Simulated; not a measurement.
The cost of calculations on ZnSnSiH4O

ZnSnSiH4O has 8 atoms, and is taken here as neutral and with spin multiplicity 1. A run at the r²SCAN-D4/def2-SVP level (109 basis functions) needed 3.6 s, on 2 threads of an Arm Neoverse V2. Every run below took under ten seconds.

Neighbour distances include: Sn–Si 2.62 Å, Sn–O 2.26 Å, Zn–Si 2.40 Å, Zn–O 2.11 Å. Single points, computed with an electronic-structure code. Hardware for each run: 2 threads of an Arm Neoverse V2.

Method     Basis                     Energy (hartree)  HOMO–LUMO gap (eV)  Wall time  Notes
r²SCAN-D4  def2-SVP (109 functions)  −2360.40176       2.15                3.6 s      no search from other starts; core potential
HF         STO-3G (63 functions)     −8082.33206       –                   4.5 s

No ratio is drawn from the two times, since the runs differ in settings.

The r²SCAN-D4/def2-SVP run was launched with:
    dft run input.yaml --threads 2 --pin off --max-ram 4350MiB --events-out events.jsonl --progress --plain --runs-dir runs

Each time is the wall time of a single run on a shared host, where other jobs can slow it. The times of the program are those of a development build of December 2026. Unless noted, its times include a search for a lower state from other starts. The results hold for the settings shown, and need not be converged.
